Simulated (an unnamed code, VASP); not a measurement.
# BaCd15S16: results and run times by method

The system is a supercell of composition BaCd15S16. A run at the r²SCAN level (32 atoms, 3×3×2 k mesh) needed 3.6 min in VASP, on one NVIDIA H100 GPU and 4 MPI ranks on an AMD EPYC 7R13 (Zen 3).

Cell: 32 atoms, edges of 8.300, 8.300 and 13.474 Å, angles of 90°, 90° and 120°, 25.12 Å³ per atom. Single point with forces, stress and field gradients, run with VASP 6.6.1. Settings: plane waves to 440 eV with PAW (Ba_sv, Cd, S); a 3×3×2 k mesh; no spin polarisation. r²SCAN took 3.6 min on one NVIDIA H100 GPU and 4 MPI ranks on an AMD EPYC 7R13 (Zen 3). Result: gap 1.71 eV, pressure 2.7 GPa, largest force 0.164 eV/Å.

The time of r²SCAN includes a first step with PBE, which took 87 s.

Starting cell: 32 atoms, edges of 8.300, 8.300 and 13.474 Å, angles of 90°, 90° and 120°, 25.12 Å³ per atom. Its atoms' positions may differ from those above. Relaxation of the atoms, run with the unnamed code. Further output: populations and field gradients. Settings: plane waves to 420 eV with PAW; a 3×3×2 k mesh; no spin polarisation; PBE. Result: gap 1.27 eV.

Each step of the r²SCAN run was launched with `mpirun -np 4 vasp_std > vasp.out`.

Times are wall-clock times, each measured once on a host shared with other jobs, which makes it rough. Other jobs may have used the GPU too. The unnamed code was a development build of December 2026. Gaps lie between the cell's highest filled and lowest empty level on the k mesh. The results hold for the settings shown, and need not be converged.
